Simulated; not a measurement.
# The cost of calculations on CH6AlSi

CH6AlSi (SMILES [CH3][Al][SiH3]) has 9 atoms, and is taken here as neutral and with spin multiplicity 4, which need not be its ground state. A run at the B3LYP5/cc-pVTZ-DK level (182 basis functions) needed 3.8 s, on 2 threads of an AMD EPYC 7R13 (Zen 3). Every run below took under ten seconds.

Neighbour distances: Al–Si 2.48 Å, Al–C 1.97 Å, Si–H 1.49 Å, C–H 1.09 to 1.10 Å. Single points, run with an electronic-structure code. Settings: unrestricted. Each run used 2 threads of an AMD EPYC 7R13 (Zen 3).
- B3LYP5 (cc-pVTZ-DK, 182 functions): 3.8 s; energy −574.45808 hartree
- revPBE0-D4 (def2-SVP, 80 functions; also forces): 6.5 s; energy −573.15745 hartree, dipole 1.63 D

No ratio is drawn from the two times, since the runs differ in settings.

The B3LYP5/cc-pVTZ-DK run was launched with `dft run in.yaml --threads 2 --pin off --events-out ev --progress --plain --max-ram 32768MiB --backend cpu`.

Each time is the wall time of a single run on a shared host, where other jobs can slow it. The times of the program are those of a development build of December 2026. Unless noted, its times include a search for a lower state from other starts. The results hold for the settings shown, and need not be converged.
